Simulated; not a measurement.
# What r²SCAN and CCSD(T) cost for C5H7ClF2O

C5H7ClF2O (SMILES CC=C(CCl)OC(F)F) has 16 atoms, and is taken here as neutral and with spin multiplicity 1. A run at the CCSD(T)/def2-SVP level (165 basis functions) needed 1.8 min, on 4 threads of an Arm Neoverse V1. Every run below took under five minutes.

Neighbour distances include: C–Cl 1.83 Å, C–F 1.35 to 1.37 Å, C–O 1.38 to 1.39 Å, C–C 1.35 to 1.49 Å. Single points, computed with an electronic-structure code. Each one ran with 4 threads of an Arm Neoverse V1.

| Method | Basis | Energy (hartree) | Correlation energy (hartree) | Wall time | Notes |
| --- | --- | --- | --- | --- | --- |
| MP2 | def2-TZVPP (388 functions) | −928.58259 | −1.74618 | 22 s | 13 frozen orbitals |
| CCSD(T) | def2-SVP (165 functions) | −927.59358 | −1.46934 | 1.8 min | 13 frozen orbitals |

No cost ratio is given, since the runs differ in settings.

Another geometry was used too. Neighbour distances include: C–Cl 1.81 Å, C–F 1.34 to 1.36 Å, C–O 1.35 to 1.40 Å, C–C 1.33 to 1.50 Å. Single point, run with an electronic-structure code. Settings: def2-SVP (165 functions); no search from other starts. r²SCAN-D4 took 2.8 s on 4 threads of an Arm Neoverse V1. Result: energy −929.07187 hartree.

The CCSD(T)/def2-SVP run was launched with `dft run input.yaml --threads 4 --pin off --max-ram 7830MiB --events-out events.jsonl --progress --plain --runs-dir runs`.

Each time is the wall time of a single run on a shared host, where other jobs can slow it. The times of the program are those of a development build of December 2026. Unless noted, its times include a search for a lower state from other starts. The results hold for the settings shown, and need not be converged.
